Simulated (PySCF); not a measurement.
# PrN3H6: results and run times by method

PrN3H6 has 10 atoms, and is taken here with a charge of +1 and with spin multiplicity 1. A run at the B3LYP level (102 basis functions) took 6.1 s in PySCF, on 2 threads of an Arm Neoverse V2, building on an earlier run. Every run below took under ten seconds.

Neighbour distances: Pr–N 2.11 Å, Pr–H 2.84 Å, N–H 1.02 Å. Single points with forces, computed with PySCF 2.14.0. Settings: Pr lcecp-2-SVP with ECP47, N def2-SVP, H def2-SVP (102 functions); density fitting; one f electron in the core, outside the multiplicity; started from an earlier run. Each one ran with 2 threads of an Arm Neoverse V2.
- r²SCAN: 8.1 s; energy −206.80527 hartree, HOMO–LUMO gap 3.88 eV
- B3LYP: 6.1 s; energy −206.89485 hartree, HOMO–LUMO gap 4.77 eV

No ratio is drawn from the two times, because of a start from an earlier run.

The B3LYP run was launched with `OMP_NUM_THREADS=2 python run.py`.

Each time is the wall time of a single run on a host shared with other jobs, which makes it rough. The results hold for the settings shown, and need not be converged.
